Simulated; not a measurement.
# What PBE and PBE0 cost for In3Ge

The system is a crystal of composition In3Ge. A run at the PBE0 level (4 atoms, 6×6×6 k mesh) took 93 s, on 2 threads of an Intel Xeon Platinum 8488C (Sapphire Rapids). Every run below took under five minutes.

Starting cell: 4 atoms, space group Fm-3m, edges of 5.245 Å, angles of 60°, 25.51 Å³ per atom. Relaxations of cell and atoms, computed with an electronic-structure code. Settings: a 12×12×12 k mesh; no spin polarisation.

| Method | Basis | Relaxed volume (Å³/atom) | Gap (eV) | Wall time | Hardware |
| --- | --- | --- | --- | --- | --- |
| PBE | PAW, 420 eV | 25.60 | none | 48 s | 1 thread, Arm Neoverse V1 |
| r²SCAN | PAW, 500 eV | 24.66 | none | 78 s | 1 thread, virtual AMD Turin (Zen 5) |

No ratio is drawn from the two times, since the runs differ in hardware and settings.

Another cell: 4 atoms, space group Fm-3m, edges of 5.238 Å, angles of 60°, 25.41 Å³ per atom. Single point with forces, stress, DOS, populations and fields on a grid, computed with an electronic-structure code. Settings: plane waves to 420 eV with PAW; a 6×6×6 k mesh; no spin polarisation. PBE0 took 93 s on 2 threads of an Intel Xeon Platinum 8488C (Sapphire Rapids). Result: no gap, pressure −1.6 GPa.

The PBE0 run was launched with `dft run input.yaml --threads 2 --pin off --max-ram 5120MiB --backend cpu --events-out ev --progress --plain --runs-dir out`.

Each time is the wall time of a single run on a host shared with other jobs, which makes it rough. The program was a development build of December 2026, and later builds may differ in speed. The results hold for the settings shown, and need not be converged.
